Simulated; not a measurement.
# What r²SCAN and CCSD(T) cost for C4H4BF3

C4H4BF3 (SMILES BC#CCC(F)(F)F) has 12 atoms, and is taken here as neutral and with spin multiplicity 1. A run at the CCSD(T)/def2-SVP level (132 basis functions) finished in 98 s, on 2 threads of an AMD EPYC (Zen 3). Every run below took under five minutes.

Neighbour distances include: C–F 1.34 Å, C–C 1.23 to 1.52 Å, B–C 1.50 Å, C–H 1.10 Å. Single points, run with an electronic-structure code. Hardware for each run: 2 threads of an AMD EPYC (Zen 3).
- MP2 (def2-TZVPP, 304 functions; 8 frozen orbitals): 29 s; energy −478.40907 hartree, correlation energy −1.45719 hartree
- CCSD(T) (def2-SVP, 132 functions; 8 frozen orbitals): 98 s; energy −477.59639 hartree, correlation energy −1.21757 hartree

No cost ratio is given, since the runs differ in settings.

Another geometry was used too. Neighbour distances include: C–F 1.34 to 1.35 Å, C–C 1.21 to 1.52 Å, B–C 1.50 Å, C–H 1.09 Å. Single point, run with an electronic-structure code. Settings: def2-SVP (132 functions); no search from other starts. r²SCAN-D4 took 6.6 s on 2 threads of an AMD EPYC (Zen 3). Result: energy −478.54822 hartree, HOMO–LUMO gap 4.05 eV.

The CCSD(T)/def2-SVP run was launched with `dft run input.yaml --threads 2 --pin off --max-ram 5220MiB --events-out events.jsonl --progress --plain --runs-dir runs`.

Each time is the wall time of a single run on a shared host, where other jobs can slow it. The program was a development build of December 2026, and later builds may differ in speed. Unless noted, its times include a search for a lower state from other starts. Results belong to these settings; their convergence is not shown here.
